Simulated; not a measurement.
# Timings for ZnSiHOF: HF and r²SCAN

ZnSiHOF has 5 atoms, and is taken here as neutral and with spin multiplicity 1. A run at the r²SCAN-D4/def2-SVP level (82 basis functions) needed 5.1 s, on 1 thread of an Arm Neoverse N1. Every run below took under ten seconds.

Neighbour distances include: Zn–Si 2.81 Å, Zn–F 1.75 Å, Zn–O 1.96 Å, Si–O 1.51 Å. Single points, computed with an electronic-structure code. Each one ran with 1 thread of an Arm Neoverse N1.

| Method | Basis | Energy (hartree) | Wall time | Notes |
| --- | --- | --- | --- | --- |
| r²SCAN-D4 | def2-SVP (82 functions) | −2243.98534 | 5.1 s | no search from other starts |
| HF | STO-3G (38 functions) | −2215.20459 | 4.8 s |  |

No ratio is drawn from the two times, since the runs differ in settings.

The r²SCAN-D4/def2-SVP run was launched with `dft run input.yaml --threads 1 --pin off --max-ram 2610MiB --events-out events.jsonl --progress --plain --runs-dir runs`.

Each time is the wall time of a single run on a host shared with other jobs, which makes it rough. The times of the program are those of a development build of December 2026. Unless noted, its times include a search for a lower state from other starts. Results belong to these settings; their convergence is not shown here.
